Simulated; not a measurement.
# HgBr2: results and run times by method

The system is a crystal of composition HgBr2. A run at the HSE06 level (6 atoms, 4×4×2 k mesh) took 57 s, on one NVIDIA H100 GPU and 2 threads of an AMD EPYC 7R13 (Zen 3). Every run below took under five minutes.

Cell: 6 atoms, space group Cmc2_1, edges of 4.077, 4.077 and 12.515 Å, angles of 90°, 90° and 114.5°, 31.54 Å³ per atom. Single points with forces, stress and bands on a path, computed with an electronic-structure code. Settings: no spin polarisation.

| Method | Basis | k mesh | Gap (eV) | Pressure (GPa) | Largest force (eV/Å) | Wall time | Hardware | Notes |
| --- | --- | --- | --- | --- | --- | --- | --- | --- |
| PBE | PAW, 420 eV | 8×8×2 | 2.20 | 2.2 | 0.150 | 20 s | 2 threads, AMD EPYC 7R13 (Zen 3) |  |
| r²SCAN | PAW, 500 eV | 8×8×2 | 2.62 | 0.9 | 0.012 | 23 s | 2 threads, AMD EPYC 7R13 (Zen 3) | also fields on a grid |
| HF | PAW, 420 eV | 4×4×2 | 9.93 | 4.4 | 0.122 | 80 s | 1 × NVIDIA H100 + 2 threads, AMD EPYC 7R13 (Zen 3) | also fields on a grid |
| HSE06 | PAW, 420 eV | 4×4×2 | 3.31 | 1.1 | 0.149 | 57 s | 1 × NVIDIA H100 + 2 threads, AMD EPYC 7R13 (Zen 3) |  |
| PBE0 | PAW, 420 eV | 4×4×2 | 4.01 | 1.0 | 0.154 | 40 s | 1 × NVIDIA H100 + 2 threads, AMD EPYC 7R13 (Zen 3) | also fields on a grid |

No ratio to PBE is drawn for r²SCAN, HSE06 or PBE0, since the runs differ in hardware or settings.

Starting cell: 6 atoms, space group Cmc2_1, edges of 4.114, 4.114 and 12.476 Å, angles of 90°, 90° and 111.5°, 32.73 Å³ per atom. Relaxations of cell and atoms, computed with an electronic-structure code. Settings: no spin polarisation.

| Method | Basis | k mesh | Relaxed volume (Å³/atom) | Gap (eV) | Wall time | Hardware |
| --- | --- | --- | --- | --- | --- | --- |
| PBE | PAW, 420 eV | 6×6×2 | 40.05 | 2.66 | 2.3 min | 1 thread, Arm Neoverse V2 |
| r²SCAN | PAW (an earlier set), 500 eV | 8×8×2 | 34.61 | 2.87 | 3.6 min | 2 threads, Arm Neoverse V2 |

No cost ratio is given, since the runs differ in hardware and settings.

The r²SCAN (relaxation) run was launched with `dft run input.yaml --threads 2 --pin off --max-ram 5632MiB --backend cpu --events-out ev --progress --plain --runs-dir out`.

Times are wall-clock times, each measured once on a shared host, where other jobs can slow it. Other jobs may have used the GPU too. The times of the program are those of a development build of December 2026. Gaps are read on the k mesh, which can miss the band edges. The results hold for the settings shown, and need not be converged.
